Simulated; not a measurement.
# What HF and r²SCAN0 cost for C2H3ClTe

C2H3ClTe has 7 atoms, and is taken here with a charge of −1 and with spin multiplicity 2. A run at the r²SCAN0-D4/x2c-TZVPPall level (206 basis functions) took 33 s, on 2 threads of an Arm Neoverse V1.

Neighbour distances include: C–Te 2.10 Å, C–Cl 1.73 Å, C–C 1.33 Å, Te–H 1.66 Å. Single point, computed with an electronic-structure code. Settings: ANO-RCC-VTZP (204 functions); unrestricted. HF took 1.7 min on 2 threads of an Arm Neoverse V1. Result: energy −7329.22945 hartree.

Another geometry was used too. Neighbour distances include: C–Te 2.02 Å, C–Cl 1.42 Å, C–C 1.65 Å, Te–H 2.06 Å. The geometry need not be a minimum. Single point with forces, computed with an electronic-structure code. Settings: x2c-TZVPPall (206 functions); restricted open-shell. r²SCAN0-D4 took 33 s on 2 threads of an Arm Neoverse V1. Result: energy −7333.31988 hartree.

The r²SCAN0-D4/x2c-TZVPPall run was launched with `dft run in.yaml --threads 2 --pin off --events-out ev --progress --plain --max-ram 4352MiB`.

Each time is the wall time of a single run on a shared host, where other jobs can slow it. The program was a development build of December 2026, and later builds may differ in speed. Unless noted, its times include a search for a lower state from other starts. The results hold for the settings shown, and need not be converged.
